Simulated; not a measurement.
# MgScVS4 at 2 levels of theory: results, times and hardware

The system is a crystal of composition MgScVS4. A run at the r²SCAN level (14 atoms, 6×6×6 k mesh) needed 19 min, on 1 thread of an Arm Neoverse V2.

Cell: 14 atoms, space group Imma, edges of 7.399 Å, angles of 120.2°, 119.6° and 90.1°, 20.48 Å³ per atom. Single points with forces, stress, populations and field gradients, computed with an electronic-structure code. Settings: a 6×6×6 k mesh; spin-polarised. Each one ran with 1 thread of an Arm Neoverse V2.
- PBE (plane waves to 420 eV with PAW): 4.1 min; no gap, pressure 0.0 GPa, largest force 0.044 eV/Å, net moment 4.00 μB
- r²SCAN (plane waves to 500 eV with PAW; also fields on a grid): 19 min; no gap, pressure 0.0 GPa, largest force 0.128 eV/Å, net moment 4.00 μB

No ratio is drawn from the two times, since the runs differ in settings.

The r²SCAN run was launched with `dft run input.yaml --threads 1 --pin off --max-ram 3072MiB --backend cpu --events-out ev --progress --plain --runs-dir out`.

Each time is the wall time of a single run on a host shared with other jobs, which makes it rough. The program was a development build of December 2026, and later builds may differ in speed. With spin, its times can include a search for a lower state. Some runs may not have reached the lowest state. The results hold for the settings shown, and need not be converged.
